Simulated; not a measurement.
# IrP2H11: results and run times by method

IrP2H11 has 14 atoms, and is taken here as neutral and with spin multiplicity 1. A run at the CCSD(T)/def2-TZVP level (180 basis functions) took 2.0 min, on 2 threads of an Arm Neoverse V1, building on an earlier run. Every run below took under five minutes.

Neighbour distances: Ir–P 2.30 Å, Ir–H 1.65 Å, P–H 1.43 Å. Single points, run with an electronic-structure code. Settings: def2-TZVP (180 functions); no search from other starts; core potential; started from an earlier run. Each one ran with 2 threads of an Arm Neoverse V1.

| Method | Energy (hartree) | Correlation energy (hartree) | HOMO–LUMO gap (eV) | Wall time | Notes |
| --- | --- | --- | --- | --- | --- |
| PBE-D4 | −793.45763 | – | 5.08 | 3.5 s |  |
| B97M-V | −793.52158 | – | 5.57 | 20 s |  |
| r²SCAN-D4 | −793.73614 | – | 5.67 | 8.0 s |  |
| PBE0-D4 | −793.46368 | – | 7.07 | 4.4 s |  |
| r²SCAN0-D4 | −793.65354 | – | 7.44 | 7.5 s |  |
| r²SCANh-D4 | −793.70252 | – | 6.38 | 8.5 s |  |
| RPA@PBE | −792.68675 | −1.42111 | – | 8.5 s | 10 frozen orbitals |
| CCSD(T) | −792.30285 | −0.97408 | – | 2.0 min | 10 frozen orbitals |

No ratio to PBE-D4 is drawn for the higher levels, because of a start from an earlier run.

The CCSD(T) run was launched with `dft run in.yaml --threads 2 --pin off --events-out ev --progress --plain --max-ram 4352MiB`.

Times are wall-clock times, each measured once on a shared host, where other jobs can slow it. The times of the program are those of a development build of December 2026. Results belong to these settings; their convergence is not shown here.
